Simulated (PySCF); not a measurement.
C6H14P2: results and run times by method

C6H14P2 (SMILES PP1CCCCCC1) has 22 atoms, and is taken here as neutral and with spin multiplicity 1. An NMR calculation at the PBE0/pcSseg-1 level (220 basis functions) needed 41 s in PySCF, on 1 thread of an Arm Neoverse V2. Every run below took under a minute.

Neighbour distances include: P–P 2.23 Å, C–P 1.87 Å, C–C 1.53 Å, P–H 1.43 Å. NMR calculations, computed with PySCF 2.14.0 (with in-house routines). Settings: pcSseg-1 (220 functions); density fitting. Each run used 1 thread of an Arm Neoverse V2.

Method  Mean C shielding (ppm)  Mean H shielding (ppm)  HOMO–LUMO gap (eV)  Wall time  Notes
PBE     145.7                   29.42                   4.43                50 s
PBE0    152.8                   29.51                   6.45                41 s       continuum solvent, dimethylsulfoxide

No ratio is drawn from the two times, since the runs differ in settings.

Times are wall-clock times, each measured once on a shared host, where other jobs can slow it. The results hold for the settings shown, and need not be converged.
